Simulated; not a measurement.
# CBClF2 at 3 levels of theory: results, times and hardware

CBClF2 (SMILES FB=C(F)Cl) has 5 atoms, and is taken here as neutral and with spin multiplicity 1. A run at the CCSD(T)/def2-TZVP level (161 basis functions) took 12 s, on 2 threads of an Intel Xeon 6975P-C (Granite Rapids). Every run below took under a minute.

Neighbour distances: C–Cl 1.76 Å, C–F 1.35 Å, B–F 1.28 Å, B–C 1.39 Å. Single points, computed with an electronic-structure code. Each one ran with 2 threads of an Intel Xeon 6975P-C (Granite Rapids).

| Method | Basis | Energy (hartree) | HOMO–LUMO gap (eV) | Wall time | Notes |
| --- | --- | --- | --- | --- | --- |
| r²SCAN-D4 | def2-SVP (74 functions) | −722.29200 | 2.44 | 0.48 s | no search from other starts |
| HF | STO-3G (29 functions) | −712.38028 | – | 0.08 s |  |

No ratio is drawn from the two times, since the runs differ in settings.

Another geometry was used too. Neighbour distances: C–Cl 1.75 Å, C–F 1.35 Å, B–F 1.28 Å, B–C 1.39 Å. Single point, run with an electronic-structure code. Settings: def2-TZVP (161 functions). CCSD(T) (9 frozen orbitals) took 12 s on 2 threads of an Intel Xeon 6975P-C (Granite Rapids). Result: energy −721.97742 hartree, correlation energy −0.97499 hartree.

The CCSD(T)/def2-TZVP run was launched with `dft run input.yaml --threads 2 --pin off --max-ram 4350MiB --events-out events.jsonl --progress --plain --runs-dir runs`.

Times are wall-clock times, each measured once on a shared host, where other jobs can slow it. The program was a development build of December 2026, and later builds may differ in speed. Unless noted, its times include a search for a lower state from other starts. Results belong to these settings; their convergence is not shown here.
